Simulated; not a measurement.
Timings for GePH: PBE, CCSDT(Q) and more

GePH has 3 atoms, and is taken here as neutral and with spin multiplicity 1. A run at the CCSDT(Q)/cc-pVTZ level (91 basis functions) took 11 s, on one NVIDIA H100 GPU and 2 threads of an AMD EPYC 7R13 (Zen 3). Every run below took under a minute.

Neighbour distances: Ge–P 2.13 Å, P–H 1.47 Å. Single points, run with an electronic-structure code.

Method    Basis                       Energy (hartree)  Correlation energy (hartree)  Wall time  Hardware                   Notes
PBE       cc-pVDZ (50 functions)      −2418.42722       –                             1.5 s      1 thread, Arm Neoverse V2  unrestricted
r²SCAN    cc-pVDZ (50 functions)      −2418.85589       –                             4.1 s      1 thread, Arm Neoverse V2  unrestricted
HF        cc-pVDZ (50 functions)      −2416.62365       –                             2.5 s      1 thread, Arm Neoverse V2  unrestricted
B3LYP     cc-pVDZ (50 functions)      −2418.96185       –                             2.0 s      1 thread, Arm Neoverse V2  unrestricted
PBE0      cc-pVDZ (50 functions)      −2418.50444       –                             2.2 s      1 thread, Arm Neoverse V2  unrestricted
ωB97M-V   cc-pVDZ (50 functions)      −2418.76132       –                             9.5 s      1 thread, Arm Neoverse V2  unrestricted
B2PLYP    cc-pVDZ (50 functions)      −2418.34750       –                             3.1 s      1 thread, Arm Neoverse V2  19 frozen orbitals; unrestricted
MP2       cc-pVDZ (50 functions)      −2416.81603       −0.19375                      0.57 s     1 thread, Arm Neoverse V2  19 frozen orbitals; density fitting; also forces
RPA@PBE   cc-pVDZ (50 functions)      −2416.94085       −0.34415                      2.1 s      1 thread, Arm Neoverse V2  19 frozen orbitals; unrestricted
CCSD(T)   cc-pVDZ (50 functions)      −2416.85373       −0.23137                      0.60 s     1 thread, Arm Neoverse V2  19 frozen orbitals; no search from other starts
CCSD(T)   def2-QZVPP (189 functions)  −2417.01047       −0.29622                      20 s       1 thread, AMD EPYC 7R32    19 frozen orbitals
BCCD(T)   cc-pVDZ (50 functions)      −2416.87193       −0.24828                      12 s       1 thread, Arm Neoverse V2  14 frozen orbitals; unrestricted
CCSDT(Q)  cc-pVDZ (50 functions)      −2416.85567       −0.23330                      3.0 s      1 thread, Arm Neoverse V2  19 frozen orbitals

No ratio to PBE/cc-pVDZ is drawn for the higher levels, because of different hardware or settings or searches for a lower state. ⟨S²⟩ of the unrestricted determinant reaches 0.27, against 0.00 for a pure spin state. The T1 diagnostic reaches 0.063, so coupled cluster is less dependable here than usual.

Another geometry was used too. Neighbour distances: Ge–P 2.35 Å, P–H 1.43 Å. Single points, run with an electronic-structure code. Settings: cc-pVTZ (91 functions).

Method    Energy (hartree)  Correlation energy (hartree)  Wall time  Hardware                                            Notes
PBE       −2418.49681       –                             6.5 s      1 thread, AMD EPYC 7R13 (Zen 3)                     unrestricted
CCSDT(Q)  −2416.97861       −0.28744                      11 s       1 × NVIDIA H100 + 2 threads, AMD EPYC 7R13 (Zen 3)  19 frozen orbitals

No ratio is drawn from the two times, since the runs differ in hardware and settings.

Another geometry was used too. Neighbour distances: Ge–P 2.12 Å, P–H 1.44 Å. The geometry need not be a minimum. Single points, computed with an electronic-structure code. Each run used 1 thread of an Arm Neoverse V1.

Method                Basis                   Energy (hartree)  Wall time  Notes
PBE                   cc-pVTZ (91 functions)  −2418.50961       2.8 s      unrestricted
FIC-NEVPT4(SD)(10,5)  STO-3G (28 functions)   −2389.24565       0.60 s     frozen core

No ratio is drawn from the two times, since the runs differ in settings.

The CCSDT(Q)/cc-pVTZ run was launched with:
    dft run in.yaml --threads 2 --pin off --events-out ev --progress --plain --max-ram 24576MiB --backend cuda --devices 0, --max-vram 18GiB

Each time is the wall time of a single run on a shared host, where other jobs can slow it. Other jobs may have used the GPU too. The times of the program are those of a development build of December 2026. Unless noted, its times include a search for a lower state from other starts. Results belong to these settings; their convergence is not shown here.
